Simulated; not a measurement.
# InP at 2 levels of theory: results, times and hardware

The system is a periodic cell of composition InP. A run at the HSE06 level (96 atoms, 1×1×1 k mesh) finished in 77 s, on one NVIDIA H100 GPU and 11 threads of an AMD EPYC 7R13 (Zen 3). Every run below took under five minutes.

Cell: 96 atoms, space group P6_3mc, edges of 12.437, 14.377 and 13.625 Å, angles of 90°, 25.38 Å³ per atom. Single points with forces, populations and analysis of states, computed with an electronic-structure code. Settings: a 1×1×1 k mesh; no spin polarisation. Each one ran with one NVIDIA H100 GPU and 11 threads of an AMD EPYC 7R13 (Zen 3).
- r²SCAN (plane waves to 500 eV with PAW; also fields on a grid): 9.3 s; gap 1.18 eV, largest force 0.056 eV/Å
- HSE06 (plane waves to 420 eV with PAW): 77 s; gap 1.54 eV, largest force 0.045 eV/Å

No cost ratio is given, since the runs differ in settings.

The HSE06 run was launched with `dft run in.yaml --threads 11 --pin off --max-ram 154850MiB --runs-dir r --events-out ev --progress --plain --backend cuda --devices 0, --max-vram 75GiB`.

Times are wall-clock times, each measured once on a host shared with other jobs, which makes it rough. Other jobs may have used the GPU too. The program was a development build of December 2026, and later builds may differ in speed. Gaps are read on the k mesh, which can miss the band edges. The results hold for the settings shown, and need not be converged.
